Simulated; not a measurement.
# SnSi2NH6F at 2 levels of theory: results, times and hardware

SnSi2NH6F (SMILES F[SiH2][NH][Sn][SiH3]) has 11 atoms, and is taken here as neutral and with spin multiplicity 1. A run at the r²SCAN-D4/def2-SVP level (120 basis functions) took 2.8 s, on 2 threads of an Arm Neoverse V1. Every run below took under ten seconds.

Neighbour distances include: Sn–Si 2.61 Å, Sn–N 2.09 Å, Si–F 1.61 Å, Si–N 1.72 Å. Single points, computed with an electronic-structure code. Hardware for each run: 2 threads of an Arm Neoverse V1.
- r²SCAN-D4 (def2-SVP, 120 functions; no search from other starts; core potential): 2.8 s; energy −951.21230 hartree, HOMO–LUMO gap 2.44 eV
- HF (STO-3G, 61 functions): 0.66 s; energy −6689.80942 hartree

No ratio is drawn from the two times, since the runs differ in settings.

The r²SCAN-D4/def2-SVP run was launched with `dft run input.yaml --threads 2 --pin off --max-ram 5220MiB --events-out events.jsonl --progress --plain --runs-dir runs`.

Times are wall-clock times, each measured once on a host shared with other jobs, which makes it rough. The times of the program are those of a development build of December 2026. Unless noted, its times include a search for a lower state from other starts. The results hold for the settings shown, and need not be converged.
